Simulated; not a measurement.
# The cost of calculations on BSiHClF2

BSiHClF2 (SMILES F[SiH]=[B-](F)Cl) has 6 atoms, and is taken here with a charge of −1 and with spin multiplicity 1. A run at the CCSD(T)/def2-SVPD level (125 basis functions) finished in 6.6 s, on 2 threads of an Intel Xeon 6975P-C (Granite Rapids).

Neighbour distances include: Si–F 1.72 Å, B–Cl 1.86 Å, B–Si 1.99 Å, B–F 1.35 Å. Single points, computed with an electronic-structure code. Each one ran with 2 threads of an Intel Xeon 6975P-C (Granite Rapids).
- PBE0 (def2-TZVPD, 215 functions; also forces): 3.6 s; energy −974.62882 hartree, HOMO–LUMO gap 3.97 eV
- MP2 (def2-TZVPPD, 233 functions; 13 frozen orbitals): 3.3 s; energy −973.76244 hartree, correlation energy −0.91714 hartree
- CCSD(T) (def2-SVPD, 125 functions; 13 frozen orbitals): 6.6 s; energy −973.10828 hartree, correlation energy −0.78307 hartree

No ratio to PBE0/def2-TZVPD is drawn for MP2/def2-TZVPPD or CCSD(T)/def2-SVPD, since the runs differ in settings.

Another geometry was used too. Neighbour distances include: Si–F 1.69 Å, B–Cl 1.87 Å, B–Si 1.84 Å, B–F 1.39 Å. Single point, run with an electronic-structure code. Settings: def2-SVPD (125 functions); no search from other starts. r²SCAN-D4 took 1.1 s on 2 threads of an Intel Xeon 6975P-C (Granite Rapids). Result: energy −974.44938 hartree, HOMO–LUMO gap 2.76 eV.

The highest filled level lies above zero in at least one run, where the extra charge is then held only by the finite basis.

The CCSD(T)/def2-SVPD run was launched with `dft run input.yaml --threads 2 --pin off --max-ram 4350MiB --events-out events.jsonl --progress --plain --runs-dir runs`.

Times are wall-clock times, each measured once on a shared host, where other jobs can slow it. The program was a development build of December 2026, and later builds may differ in speed. Unless noted, its times include a search for a lower state from other starts. The results hold for the settings shown, and need not be converged.
